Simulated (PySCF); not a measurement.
# How long does PBE0 take for C6H11B?

C6H11B (SMILES CC#CCB(C)C) has 18 atoms, and is taken here as neutral and with spin multiplicity 1. An NMR calculation at the PBE0/pcSseg-1 level (174 basis functions) needed 23 s in PySCF, on 1 thread of an Arm Neoverse V2. Every run below took under a minute.

Neighbour distances: C–C 1.21 to 1.46 Å, B–C 1.57 to 1.59 Å, C–H 1.10 to 1.11 Å. NMR calculations, computed with PySCF 2.14.0 (with in-house routines). Settings: pcSseg-1 (174 functions); density fitting. Hardware for each run: 1 thread of an Arm Neoverse V2.

| Method | Mean C shielding (ppm) | Mean H shielding (ppm) | HOMO–LUMO gap (eV) | Wall time | Notes |
| --- | --- | --- | --- | --- | --- |
| PBE0 | 147.3 | 29.84 | 6.50 | 23 s | also field gradients |
| WP04 | 137.9 | 30.24 | 5.69 | 21 s |  |

No cost ratio is given, since the runs differ in settings.

Times are wall-clock times, each measured once on a host shared with other jobs, which makes it rough. The results hold for the settings shown, and need not be converged.
